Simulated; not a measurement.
# InAlH4O2Cl2 at 2 levels of theory: results, times and hardware

InAlH4O2Cl2 has 10 atoms, and is taken here as neutral and with spin multiplicity 1. A geometry optimisation at the PBE0-D4/def2-SVP level (128 basis functions) needed 61 s, on 4 threads of an Arm Neoverse V2.

Neighbour distances at the start include: In–Cl 2.32 to 2.42 Å, In–O 1.98 Å, Al–O 1.71 Å, Al–H 1.58 to 1.59 Å. No bond of normal length joins InHOCl2 and AlH3O, which come within 2.57 Å. Geometry optimisation, computed with an electronic-structure code. Settings: def2-SVP (128 functions); core potential. PBE0-D4 took 61 s on 4 threads of an Arm Neoverse V2. Result: energy −1504.95945 hartree, dipole 2.13 D.

Neighbour distances at the start include: In–Cl 2.36 to 2.42 Å, In–O 2.01 Å, Al–O 1.76 Å, Al–H 1.59 Å. No bond of normal length joins InHOCl2 and AlH3O, which come within 2.21 Å. Geometry optimisation, run with an electronic-structure code. Settings: def2-SVP (128 functions); core potential. BLYP took 23 s on 4 threads of an Arm Neoverse V2. Result: energy −1505.43656 hartree, dipole 2.34 D.

The PBE0-D4 run was launched with `dft run input.yaml --threads 4 --pin off --max-ram 5120MiB --backend cpu --events-out ev --progress --plain --runs-dir out`.

Each time is the wall time of a single run on a shared host, where other jobs can slow it. The times of the program are those of a development build of December 2026. Unless noted, its times include a search for a lower state from other starts. The results hold for the settings shown, and need not be converged.
